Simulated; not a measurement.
# In17Ga15As32: results and run times by method

The system is a periodic cell of composition In17Ga15As32. A run at the HSE06 level (64 atoms, 2×2×2 k mesh) finished in 3.5 h, on 8 threads of an Intel Xeon at 2.5 GHz (Skylake/Cascade Lake).

Cell: 64 atoms, space group P1, edges of 11.739 Å, angles of 90°, 25.28 Å³ per atom. Single points, run with an electronic-structure code. Settings: plane waves to 420 eV with PAW; a 2×2×2 k mesh; no spin polarisation. Each one ran with 8 threads of an Intel Xeon at 2.5 GHz (Skylake/Cascade Lake).

| Method | Gap (eV) | Wall time |
| --- | --- | --- |
| PBEsol | none | 2.5 min |
| HSE06 | 0.77 | 3.5 h |

With matching settings and hardware, HSE06 took about 84 times as long as PBEsol. HSE06 gives a gap of 0.77 eV where PBEsol gives none.

The HSE06 run was launched with `dft run input.yaml --threads 8 --pin off --max-ram 49152MiB --backend cpu --events-out ev --progress --plain --runs-dir out`.

Times are wall-clock times, each measured once on a shared host, where other jobs can slow it. The program was a development build of December 2026, and later builds may differ in speed. Gaps are read on the k mesh, which can miss the band edges. Results belong to these settings; their convergence is not shown here.
